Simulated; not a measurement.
Ag2Te4 at 8 levels of theory: results, times and hardware

Ag2Te4 has 6 atoms, and is taken here as neutral and with spin multiplicity 1. A run at the RPA@PBE/def2-TZVP level (280 basis functions) finished in 30 s, on 4 threads of an Arm Neoverse V2, building on an earlier run. Every run below took under a minute.

Neighbour distances: Te–Te 2.59 to 2.70 Å, Ag–Te 2.59 to 2.83 Å, Ag–Ag 3.07 Å. Single points, computed with an electronic-structure code. Settings: def2-TZVP (280 functions); no search from other starts; core potential; started from an earlier run. Hardware for each run: 4 threads of an Arm Neoverse V2.

Method      Energy (hartree)  Correlation energy (hartree)  HOMO–LUMO gap (eV)  Dipole (D)  Wall time  Notes
PBE-D4      −1366.29018       –                             0.62                3.26        8.0 s      also forces
r²SCAN-D4   −1366.78624       –                             0.66                –           15 s
PBE0-D4     −1366.29532       –                             1.49                –           16 s
r²SCAN0-D4  −1366.57551       –                             1.51                –           23 s
ωB97M-V     −1365.97762       –                             4.14                –           43 s
B2PLYP      −1365.25385       –                             –                   –           24 s       16 frozen orbitals
MP2         −1363.20161       −2.86459                      –                   –           50 s       16 frozen orbitals
RPA@PBE     −1363.82148       −3.59526                      –                   –           30 s       16 frozen orbitals

No ratio to PBE-D4 is drawn for the higher levels, since the runs differ in settings.

The RPA@PBE run was launched with:
    dft run in.yaml --threads 4 --pin off --events-out ev --progress --plain --max-ram 4787MiB

Each time is the wall time of a single run on a shared host, where other jobs can slow it. The times of the program are those of a development build of December 2026. Results belong to these settings; their convergence is not shown here.
